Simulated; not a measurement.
# The cost of calculations on Be2S2

Be2S2 has 4 atoms, and is taken here with a charge of +1 and with spin multiplicity 2. A run at the CCSD(T)/def2-TZVPP level (122 basis functions) finished in 14 s, on 4 threads of an Arm Neoverse V1, building on an earlier run. Every run below took under a minute.

Neighbour distances: Be–S 1.94 Å, Be–Be 2.06 Å. Single points, computed with an electronic-structure code. Settings: unrestricted; started from an earlier run. Each run used 4 threads of an Arm Neoverse V1.

| Method | Basis | Energy (hartree) | Correlation energy (hartree) | Wall time | Notes |
| --- | --- | --- | --- | --- | --- |
| PBE-D4 | def2-TZVP (112 functions) | −825.30361 | – | 1.1 s | no search from other starts; also forces |
| r²SCAN-D4 | def2-TZVP (112 functions) | −825.63154 | – | 2.6 s | no search from other starts |
| HF | def2-TZVP (112 functions) | −824.18942 | – | 1.5 s | no search from other starts |
| B3LYP-D4 | def2-TZVP (112 functions) | −825.74877 | – | 1.5 s | no search from other starts |
| PBE0-D4 | def2-TZVP (112 functions) | −825.37372 | – | 1.8 s |  |
| r²SCAN0-D4 | def2-TZVP (112 functions) | −825.61935 | – | 2.7 s | no search from other starts |
| PBE-QIDH | def2-TZVP (112 functions) | −825.19485 | – | 2.2 s | 10 frozen orbitals; no search from other starts |
| MP2 | def2-TZVP (112 functions) | −824.60962 | −0.42019 | 0.70 s | 10 frozen orbitals; no search from other starts |
| RPA@PBE | def2-TZVP (112 functions) | −824.91367 | −0.76353 | 1.4 s | 10 frozen orbitals; no search from other starts |
| CCSD(T) | def2-TZVPP (122 functions) | −824.68298 | −0.49348 | 14 s | 10 frozen orbitals; no search from other starts |

No ratio to PBE-D4/def2-TZVP is drawn for the higher levels, since the runs differ in settings.

The CCSD(T)/def2-TZVPP run was launched with `dft run in.yaml --threads 4 --pin off --events-out ev --progress --plain --max-ram 3916MiB`.

Times are wall-clock times, each measured once on a host shared with other jobs, which makes it rough. The times of the program are those of a development build of December 2026. Unless noted, its times include a search for a lower state from other starts. Results belong to these settings; their convergence is not shown here.
